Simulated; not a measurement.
# What PBE and CCSD(T) cost for C2H2OS

C2H2OS has 6 atoms, and is taken here as neutral and with spin multiplicity 1. A run at the CCSD(T)/def2-TZVPP level (163 basis functions) took 22 s, on 2 threads of an Arm Neoverse V2. Every run below took under a minute.

Neighbour distances include: S–O 1.65 Å, C–S 1.61 Å, C–C 1.26 Å, S–H 1.36 Å. Single points, run with an electronic-structure code. Settings: def2-TZVPP (163 functions). Each run used 2 threads of an Arm Neoverse V2.

| Method | Energy (hartree) | Correlation energy (hartree) | HOMO–LUMO gap (eV) | Wall time | Notes |
| --- | --- | --- | --- | --- | --- |
| PBE-D4 | −550.36917 | – | – | 1.2 s |  |
| r²SCAN-D4 | −550.59705 | – | – | 2.6 s |  |
| B3LYP-D4 | −550.73127 | – | – | 1.7 s |  |
| PBE0-D4 | −550.39183 | – | 4.95 | 1.5 s |  |
| ωB97M-V | −550.63332 | – | – | 5.5 s |  |
| CCSD(T) | −549.93045 | −0.77309 | – | 22 s | 8 frozen orbitals |

At the same numerical settings on the same kind of machine, r²SCAN-D4 took about 2.0 times as long as PBE-D4, ωB97M-V about 4.4 times and CCSD(T) about 17 times.

The CCSD(T) run was launched with `dft run in.yaml --threads 2 --pin off --events-out ev --progress --plain --max-ram 4352MiB`.

Each time is the wall time of a single run on a host shared with other jobs, which makes it rough. The program was a development build of December 2026, and later builds may differ in speed. Unless noted, its times include a search for a lower state from other starts. The results hold for the settings shown, and need not be converged.
